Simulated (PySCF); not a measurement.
How long does CAM-B3LYP take for C2H4BrHg?

C2H4BrHg has 8 atoms, and is taken here with a charge of +1 and with spin multiplicity 1. A run at the CAM-B3LYP level (112 basis functions) finished in 7.8 s in PySCF, on 2 threads of an Arm Neoverse V1, building on an earlier run. Every run below took under ten seconds.

Neighbour distances: Hg–Br 2.40 Å, Hg–C 2.44 Å, C–C 1.37 Å, C–H 1.10 Å. Single points with forces, run with PySCF 2.14.0. Settings: Hg def2-SVP with ECP60, Br def2-SVP, C def2-SVP, H def2-SVP (112 functions); density fitting; started from an earlier run. Hardware for each run: 2 threads of an Arm Neoverse V1.

Method     Energy (hartree)  HOMO–LUMO gap (eV)  Wall time
PBE        −2805.14816       2.86                6.0 s
M06-L      −2805.59863       3.35                9.3 s
HF         −2802.37674       11.18               2.8 s
CAM-B3LYP  −2805.63703       7.24                7.8 s

No ratio to PBE is drawn for M06-L or CAM-B3LYP, because of a start from an earlier run.

The CAM-B3LYP run was launched with:
    OMP_NUM_THREADS=2 python run.py

Each time is the wall time of a single run on a host shared with other jobs, which makes it rough. The results hold for the settings shown, and need not be converged.
